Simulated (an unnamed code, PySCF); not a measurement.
# C3H5BrGe: PBE0 and RPA@PBE

C3H5BrGe (SMILES CC#[C][GeH2][Br]) has 10 atoms, and is taken here as neutral and with spin multiplicity 1. A run at the RPA@PBE/def2-QZVPP level (499 basis functions) finished in 75 s in the unnamed code, on 4 threads of an Arm Neoverse N1.

Neighbour distances include: Ge–Br 2.28 Å, Ge–C 1.89 Å, C–C 1.21 to 1.44 Å, Ge–H 1.51 Å. Single point, run with the unnamed code. Settings: def2-QZVPP (499 functions). RPA@PBE (21 frozen orbitals) took 75 s on 4 threads of an Arm Neoverse N1. Result: energy −4766.66258 hartree, correlation energy −2.31160 hartree.

Neighbour distances include: Ge–Br 2.28 Å, Ge–C 1.89 Å, C–C 1.21 to 1.44 Å, Ge–H 1.51 Å. TDDFT calculation with polarisability, computed with PySCF 2.14.0 (with in-house routines). Settings: def2-SVPD (179 functions); density fitting; PBE0 (6 singlets and 2 triplets). Result: lowest singlet excitation 5.63 eV, HOMO–LUMO gap 7.14 eV.

The RPA@PBE/def2-QZVPP run was launched with `dft run input.yaml --threads 4 --pin off --max-ram 10800MiB --backend cpu --events-out ev --progress --plain --runs-dir out`.

Each time is the wall time of a single run on a shared host, where other jobs can slow it. The unnamed code was a development build of December 2026, and later builds may differ in speed. Unless noted, its times include a search for a lower state from other starts. The results hold for the settings shown, and need not be converged.
